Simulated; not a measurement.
# How long does CCSD(T) take for CH6NPSi?

CH6NPSi (SMILES C[SiH]1NP1) has 10 atoms, and is taken here as neutral and with spin multiplicity 1. A run at the CCSD(T)/def2-TZVPP level (230 basis functions) finished in 3.1 min, on 2 threads of an Arm Neoverse N1. Every run below took under five minutes.

Neighbour distances include: Si–P 2.18 Å, P–N 1.79 Å, Si–N 1.72 Å, Si–C 1.85 Å. Single points, run with an electronic-structure code. Each one ran with 2 threads of an Arm Neoverse N1.

| Method | Basis | Energy (hartree) | Correlation energy (hartree) | HOMO–LUMO gap (eV) | Dipole (D) | Wall time | Notes |
| --- | --- | --- | --- | --- | --- | --- | --- |
| LDA | def2-TZVPP (230 functions) | −724.11684 | – | 4.50 | – | 3.2 s |  |
| BLYP-D4 | def2-TZVPP (230 functions) | −727.34479 | – | 4.54 | – | 6.0 s |  |
| B97M-V | def2-TZVPP (230 functions) | −727.21100 | – | 5.09 | – | 25 s |  |
| r²SCAN-D4 | def2-TZVPP (230 functions) | −727.27194 | – | 5.06 | 1.75 | 13 s | also forces |
| CAM-B3LYP-D4 | def2-TZVPP (230 functions) | −727.34540 | – | 9.01 | – | 8.5 s |  |
| HSE06-D4 | def2-TZVPP (230 functions) | −727.00036 | – | 5.89 | – | 8.0 s |  |
| PBE0-D4 | def2-TZVPP (230 functions) | −727.01974 | – | 6.67 | – | 7.5 s |  |
| PBE-QIDH | def2-TZVPP (230 functions) | −726.82633 | – | – | – | 13 s | 12 frozen orbitals |
| MP2 | def2-QZVPP (434 functions) | −726.26844 | −0.70525 | – | – | 46 s | 12 frozen orbitals |
| RPA@PBE | def2-TZVPP (230 functions) | −726.61124 | −1.12330 | – | – | 11 s | 12 frozen orbitals |
| CCSD(T) | def2-TZVPP (230 functions) | −726.27309 | −0.73360 | – | – | 3.1 min | 12 frozen orbitals |

With matching settings and hardware, PBE-QIDH/def2-TZVPP took about 4.1 times as long as LDA/def2-TZVPP, RPA@PBE/def2-TZVPP about 3.5 times and CCSD(T)/def2-TZVPP about 59 times. No ratio to LDA/def2-TZVPP is drawn for r²SCAN-D4/def2-TZVPP or MP2/def2-QZVPP, since the runs differ in settings.

The CCSD(T)/def2-TZVPP run was launched with `dft run in.yaml --threads 2 --pin off --events-out ev --progress --plain --max-ram 4352MiB`.

Times are wall-clock times, each measured once on a host shared with other jobs, which makes it rough. The times of the program are those of a development build of December 2026. Unless noted, its times include a search for a lower state from other starts. Results belong to these settings; their convergence is not shown here.
